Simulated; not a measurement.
# CH6AlBClGa at 11 levels of theory: results, times and hardware

CH6AlBClGa has 11 atoms, and is taken here as neutral and with spin multiplicity 1. A run at the CCSD(T)/def2-TZVPP level (278 basis functions) finished in 3.8 min, on 4 threads of an Arm Neoverse V2.

Neighbour distances include: Ga–Cl 2.31 Å, Ga–Al 2.71 Å, Ga–C 2.12 Å, Ga–B 2.12 Å. Single points, run with an electronic-structure code. Each run used 4 threads of an Arm Neoverse V2.

| Method | Basis | Energy (hartree) | Correlation energy (hartree) | HOMO–LUMO gap (eV) | Dipole (D) | Wall time | Notes |
| --- | --- | --- | --- | --- | --- | --- | --- |
| BLYP-D4 | def2-TZVPP (278 functions) | −2694.15830 | – | 2.92 | – | 2.8 s |  |
| revPBE-D4 | def2-TZVPP (278 functions) | −2693.84599 | – | 2.93 | – | 2.6 s |  |
| B97M-V | def2-TZVPP (278 functions) | −2693.59367 | – | 3.25 | – | 13 s |  |
| r²SCAN-D4 | def2-TZVPP (278 functions) | −2694.01075 | – | 3.22 | 2.72 | 6.0 s | also forces |
| HSE06-D4 | def2-TZVPP (278 functions) | −2693.49911 | – | 3.94 | – | 4.4 s |  |
| PBE0-D4 | def2-TZVPP (278 functions) | −2693.51877 | – | 4.70 | – | 4.0 s |  |
| ωB97X-V | def2-TZVPP (278 functions) | −2693.81317 | – | 8.87 | – | 11 s |  |
| B2PLYP | def2-TZVPP (278 functions) | −2693.43086 | – | – | – | 7.0 s | 21 frozen orbitals |
| MP2 | def2-QZVPP (523 functions) | −2691.91000 | −1.08379 | – | – | 30 s | 21 frozen orbitals |
| RPA@PBE | def2-TZVPP (278 functions) | −2692.03115 | −1.34646 | – | – | 6.0 s | 21 frozen orbitals |
| CCSD(T) | def2-TZVPP (278 functions) | −2691.64258 | −0.87899 | – | – | 3.8 min | 21 frozen orbitals |

On like hardware and at like settings, B2PLYP/def2-TZVPP took about 2.5 times as long as BLYP-D4/def2-TZVPP, RPA@PBE/def2-TZVPP about 2.2 times and CCSD(T)/def2-TZVPP about 82 times. No ratio to BLYP-D4/def2-TZVPP is drawn for r²SCAN-D4/def2-TZVPP or MP2/def2-QZVPP, since the runs differ in settings.

The CCSD(T)/def2-TZVPP run was launched with `dft run in.yaml --threads 4 --pin off --events-out ev --progress --plain --max-ram 10444MiB`.

Each time is the wall time of a single run on a shared host, where other jobs can slow it. The program was a development build of December 2026, and later builds may differ in speed. Unless noted, its times include a search for a lower state from other starts. The results hold for the settings shown, and need not be converged.
